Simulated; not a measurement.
The cost of calculations on C3H5NOS

C3H5NOS (SMILES CS(=O)CC#N) has 11 atoms, and is taken here as neutral and with spin multiplicity 1. A run at the CCSD(T)/def2-SVP level (113 basis functions) finished in 14 s, on 2 threads of an Intel Xeon.

Neighbour distances include: S–O 1.51 Å, C–S 1.84 to 1.92 Å, C–N 1.17 Å, C–C 1.44 Å. Single points, run with an electronic-structure code. Each run used 2 threads of an Intel Xeon.

Method   Basis                       Energy (hartree)  Correlation energy (hartree)  Wall time  Notes
MP2      def2-TZVPP (267 functions)  −644.51145        −1.11016                      9.3 s      10 frozen orbitals
CCSD(T)  def2-SVP (113 functions)    −643.91111        −0.96723                      14 s       10 frozen orbitals

No ratio is drawn from the two times, since the runs differ in settings.

Another geometry was used too. Neighbour distances include: S–O 1.46 Å, C–S 1.84 to 1.90 Å, C–N 1.15 Å, C–C 1.42 Å. Single point, computed with an electronic-structure code. Settings: def2-SVP (113 functions); no search from other starts. r²SCAN-D4 took 1.5 s on 2 threads of an Intel Xeon. Result: energy −644.94041 hartree.

The CCSD(T)/def2-SVP run was launched with:
    dft run input.yaml --threads 2 --pin off --max-ram 4350MiB --events-out events.jsonl --progress --plain --runs-dir runs

Each time is the wall time of a single run on a shared host, where other jobs can slow it. The program was a development build of December 2026, and later builds may differ in speed. Unless noted, its times include a search for a lower state from other starts. The results hold for the settings shown, and need not be converged.
